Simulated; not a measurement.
# The cost of calculations on C2Cl2N2Sn

C2Cl2N2Sn has 7 atoms, and is taken here with a charge of +1 and with spin multiplicity 2. A run at the ωB97M-V/def2-TZVPP level (258 basis functions) needed 2.6 min, on 4 threads of an Arm Neoverse V2. Every run below took under ten minutes.

Neighbour distances: Sn–Cl 2.10 Å, Sn–C 1.92 Å, C–N 1.06 Å. The geometry need not be a minimum. Single point with forces, run with an electronic-structure code. Settings: def2-TZVPP (258 functions); unrestricted; core potential. ωB97M-V took 2.6 min on 4 threads of an Arm Neoverse V2. Result: energy −1319.86601 hartree.

Another geometry was used too. Neighbour distances: Sn–Cl 2.26 to 2.34 Å, Sn–C 2.05 to 2.10 Å, C–N 1.16 to 1.18 Å. The geometry need not be a minimum. Single point with forces, run with an electronic-structure code. Settings: def2-TZVP (248 functions); restricted open-shell; core potential. wPBEh took 4.9 min on 4 threads of an Arm Neoverse V2. Result: energy −1319.64464 hartree.

The ωB97M-V/def2-TZVPP run was launched with `dft run in.yaml --threads 4 --pin off --events-out ev --progress --plain --max-ram 11315MiB`.

Times are wall-clock times, each measured once on a shared host, where other jobs can slow it. The times of the program are those of a development build of December 2026. Unless noted, its times include a search for a lower state from other starts. The results hold for the settings shown, and need not be converged.
